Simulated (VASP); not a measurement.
# HoN: results and run times by method

The system is a crystal of composition HoN. A run at the r²SCAN+U level (2 atoms, 7×7×6 k mesh) finished in 15 min in VASP, with 1 MPI rank on an Intel Xeon.

Cell: 2 atoms, space group P-6m2, edges of 3.277, 3.277 and 3.198 Å, angles of 90°, 90° and 120°, 14.87 Å³ per atom. Single points with forces and stress, run with VASP 6.6.1. Settings: a 7×7×6 k mesh.
- LDA+U (plane waves to 600 eV with PAW (Ho, N); U = 7 eV on Ho; no spin polarisation): 2.9 min with 1 MPI rank on an AMD EPYC (Zen 5); gap 0.12 eV, pressure −12.7 GPa
- r²SCAN+U (plane waves to 800 eV with PAW (Ho, N); U = 2.5 eV on Ho; spin-polarised; also populations): 15 min with 1 MPI rank on an Intel Xeon; pressure −4.5 GPa, net moment 4.01 μB

No ratio is drawn from the two times, since the runs differ in hardware and settings. The time of r²SCAN+U includes a first step with PBE, which took 6.1 min.

Each step of the r²SCAN+U run was launched with `mpirun -np 1 vasp_std > vasp.out`.

Times are wall-clock times, each measured once on a shared host, where other jobs can slow it. Gaps are read on the k mesh, which can miss the band edges. Some runs may not have reached the lowest state. Results belong to these settings; their convergence is not shown here.
